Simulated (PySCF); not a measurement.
How long does PBE0 take for C4H10SeSi?

C4H10SeSi (SMILES C1C[SiH2]C[Se]C1) has 16 atoms, and is taken here as neutral and with spin multiplicity 1. A run at the PBE0/pcSseg-1 level (183 basis functions) took 13 s in PySCF, on 1 thread of an Intel Xeon at 2.6 GHz. Every run below took under a minute.

Neighbour distances include: C–Se 1.97 to 1.98 Å, Si–C 1.90 to 1.91 Å, C–C 1.52 to 1.53 Å, Si–H 1.47 Å. Single points, run with PySCF 2.14.0 (with in-house routines). Settings: pcSseg-1 (183 functions); density fitting. Each one ran with 1 thread of an Intel Xeon at 2.6 GHz.

Method  Energy (hartree)  HOMO–LUMO gap (eV)  Dipole (D)  Wall time
BLYP    −2849.14930       4.18                1.57        26 s
PBE0    −2848.60574       6.28                1.77        13 s

On like hardware and at like settings, PBE0 took about 0.52 times as long as BLYP. A ratio under one can come from fewer iterations or a quieter host.

Times are wall-clock times, each measured once on a host shared with other jobs, which makes it rough. The results hold for the settings shown, and need not be converged.
